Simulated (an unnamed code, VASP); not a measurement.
CdF2 at 6 levels of theory: results, times and hardware

The system is a slab of composition CdF2. A run at the HSE06 level (3 atoms, 6×6×1 k mesh) needed 26 s in the unnamed code, on one NVIDIA H100 GPU and 2 threads of an AMD EPYC 7R13 (Zen 3).

Cell: 3 atoms, edges of 3.504, 3.504 and 28.255 Å, angles of 90°, 90° and 120°. Single points with forces, stress and bands on a path, run with the unnamed code. Settings: no spin polarisation.

Method  Basis        k mesh   Gap (eV)  Largest force (eV/Å)  Wall time  Hardware                                            Notes
PBE     PAW, 420 eV  12×12×1  3.94      0.293                 5.0 s      2 threads, AMD EPYC 7R13 (Zen 3)                    also fields on a grid
r²SCAN  PAW, 500 eV  12×12×1  4.64      0.001                 9.3 s      2 threads, AMD EPYC 7R13 (Zen 3)
HF      PAW, 420 eV  6×6×1    15.37     0.022                 30 s       1 × NVIDIA H100 + 2 threads, AMD EPYC 7R13 (Zen 3)
HSE06   PAW, 420 eV  6×6×1    6.00      0.010                 26 s       1 × NVIDIA H100 + 2 threads, AMD EPYC 7R13 (Zen 3)
PBE0    PAW, 420 eV  6×6×1    6.76      0.001                 35 s       1 × NVIDIA H100 + 2 threads, AMD EPYC 7R13 (Zen 3)

No ratio to PBE is drawn for r²SCAN, HSE06 or PBE0, since the runs differ in hardware or settings.

Another structure of this composition, at the start: 3 atoms, edges of 3.553, 3.553 and 28.255 Å, angles of 90°, 90° and 120°. Relaxations of the atoms and part of the cell, computed with the unnamed code. Settings: a 12×12×1 k mesh; no spin polarisation. Hardware for each run: one NVIDIA H100 GPU and 2 threads of an AMD EPYC 7R13 (Zen 3).

Method  Basis        Gap (eV)  Wall time  Notes
LDA     PAW, 420 eV  3.80      15 s
r²SCAN  PAW, 500 eV  4.64      11 s       also fields on a grid

No ratio is drawn from the two times, since the runs differ in settings.

Cell: 3 atoms, edges of 3.504, 3.504 and 28.255 Å, angles of 90°, 90° and 120°. Single points with forces and stress, run with VASP 6.6.1. Settings: plane waves to 520 eV with PAW (Cd, F); no spin polarisation.

Method  k mesh   Gap (eV)  Largest force (eV/Å)  Hardware                                               Notes
PBE     12×12×1  3.91      0.371                 1 MPI rank, Intel Xeon 6975P-C (Granite Rapids)
r²SCAN  12×12×1  4.59      0.094                 1 MPI rank, Intel Xeon 6975P-C (Granite Rapids)
HF      6×6×1    15.27     0.079                 1 MPI rank, Intel Xeon
PBE0    6×6×1    6.72      0.086                 1 MPI rank, Intel Xeon Platinum 8259CL (Cascade Lake)  also fields on a grid

The gap is 0.68 eV wider with r²SCAN than with PBE. r²SCAN, HF and PBE0 include a first step with PBE.

The starting cell is the same as just above. Relaxation of the atoms and part of the cell, computed with the unnamed code. Settings: plane waves to 420 eV with PAW; a 6×6×1 k mesh; no spin polarisation. HSE06 took 56 s on one NVIDIA H100 GPU and 2 threads of an AMD EPYC 7R13 (Zen 3). Result: gap 5.98 eV.

Each step of the PBE0 (VASP) run was launched with:
    mpirun -np 1 vasp_std > vasp.out

Each time is the wall time of a single run on a host shared with other jobs, which makes it rough. Other jobs may have used the GPU too. The times of the unnamed code are those of a development build of December 2026. Gaps lie between the cell's highest filled and lowest empty level on the k mesh. Results belong to these settings; their convergence is not shown here.
